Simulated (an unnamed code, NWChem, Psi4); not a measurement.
# How long does CCSD(T) take for Si2H4O?

Si2H4O has 7 atoms, and is taken here as neutral and with spin multiplicity 1. A run at the CCSD(T)/def2-TZVPP level (171 basis functions) took 25 s in the unnamed code, on 2 threads of an Arm Neoverse V1.

Neighbour distances: Si–O 1.65 Å, Si–H 1.48 to 1.55 Å. Single points, run with the unnamed code. Each one ran with 2 threads of an Arm Neoverse V1.

| Method | Basis | Energy (hartree) | Correlation energy (hartree) | HOMO–LUMO gap (eV) | Dipole (D) | Wall time | Notes |
| --- | --- | --- | --- | --- | --- | --- | --- |
| BLYP-D4 | def2-TZVPP (171 functions) | −656.68193 | – | 2.43 | – | 1.8 s |  |
| revPBE-D4 | def2-TZVPP (171 functions) | −656.54861 | – | 2.42 | – | 1.8 s |  |
| B97M-V | def2-TZVPP (171 functions) | −656.51530 | – | 2.83 | – | 8.0 s |  |
| r²SCAN-D4 | def2-TZVPP (171 functions) | −656.58951 | – | 2.72 | 0.91 | 4.6 s | also forces |
| HSE06-D4 | def2-TZVPP (171 functions) | −656.33983 | – | 3.55 | – | 2.5 s |  |
| PBE0-D4 | def2-TZVPP (171 functions) | −656.35692 | – | 4.33 | – | 2.4 s |  |
| r²SCAN0-D4 | def2-TZVPP (171 functions) | −656.57132 | – | 4.54 | – | 4.8 s |  |
| B2PLYP | def2-TZVPP (171 functions) | −656.39825 | – | – | – | 4.3 s | 11 frozen orbitals |
| MP2 | def2-QZVPP (317 functions) | −655.66749 | −0.49836 | – | – | 14 s | 11 frozen orbitals |
| RPA@PBE | def2-TZVPP (171 functions) | −655.91879 | −0.81833 | – | – | 3.8 s | 11 frozen orbitals |
| CCSD(T) | def2-TZVPP (171 functions) | −655.66557 | −0.51879 | – | – | 25 s | 11 frozen orbitals |

At the same numerical settings on the same kind of machine, B2PLYP/def2-TZVPP took about 2.4 times as long as BLYP-D4/def2-TZVPP, RPA@PBE/def2-TZVPP about 2.1 times and CCSD(T)/def2-TZVPP about 14 times. No ratio to BLYP-D4/def2-TZVPP is drawn for r²SCAN-D4/def2-TZVPP or MP2/def2-QZVPP, since the runs differ in settings.

Neighbour distances: Si–O 1.65 Å, Si–H 1.48 to 1.55 Å. Single points, computed with Psi4 1.11. Settings: 6-311+G** (106 functions). Each one ran with 1 thread of an Intel Xeon 6975P-C (Granite Rapids).

| Method | Energy (hartree) | Correlation energy (hartree) | HOMO–LUMO gap (eV) | Dipole (D) | Notes |
| --- | --- | --- | --- | --- | --- |
| BLYP | −656.64945 | – | 2.39 | 0.97 |  |
| TPSS | −656.72154 | – | 2.59 | 1.11 |  |
| ωB97X-V | −656.54118 | – | 8.60 | 1.11 |  |
| DSD-PBEP86 | −655.94323 | – | – | – | 11 frozen orbitals; density fitting for correlation |
| MP3 | −655.52721 | −0.40981 | – | – | 11 frozen orbitals |

The geometry is the same as just above. Single points, computed with NWChem 7.3.0. Hardware for each run: 1 thread of an Intel Xeon 6975P-C (Granite Rapids).

| Method | Basis | Energy (hartree) | Correlation energy (hartree) | Notes |
| --- | --- | --- | --- | --- |
| PBE0 | def2-SVP | −656.04724 | – |  |
| MP2 | cc-pVDZ (70 functions) | −655.44155 | −0.36663 | 11 frozen orbitals |

The CCSD(T)/def2-TZVPP run was launched with `dft run in.yaml --threads 2 --pin off --events-out ev --progress --plain --max-ram 4352MiB`.

Each time is the wall time of a single run on a shared host, where other jobs can slow it. The times of the unnamed code are those of a development build of December 2026. Unless noted, its times include a search for a lower state from other starts. Results belong to these settings; their convergence is not shown here.
